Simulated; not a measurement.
# How long does PBE0 take for C2H14Si3Sn?

C2H14Si3Sn has 20 atoms, and is taken here with a charge of −1 and with spin multiplicity 2. A run at the PBE0-D4/def2-SVP level (178 basis functions) finished in 19 s, on 4 threads of an Intel Xeon at 2.5 GHz.

Neighbour distances include: Sn–Si 2.59 Å, Sn–C 2.20 Å, C–C 1.53 Å, Si–H 1.51 Å. Single points, run with an electronic-structure code. Settings: def2-SVP (178 functions); unrestricted; no search from other starts; core potential. Each run used 4 threads of an Intel Xeon at 2.5 GHz.
- PBE-D4 (started from an earlier run): 8.5 s; energy −1166.46204 hartree
- HF (started from an earlier run): 11 s; energy −1163.61429 hartree
- PBE0-D4: 19 s; energy −1166.58548 hartree

No ratio to PBE-D4 is drawn for PBE0-D4, since the runs differ in settings. The highest filled level lies above zero in at least one run, where the extra charge is then held only by the finite basis.

The PBE0-D4 run was launched with `dft run in.yaml --threads 4 --pin off --events-out ev --progress --plain --max-ram 4787MiB`.

Times are wall-clock times, each measured once on a host shared with other jobs, which makes it rough. The times of the program are those of a development build of December 2026. The results hold for the settings shown, and need not be converged.
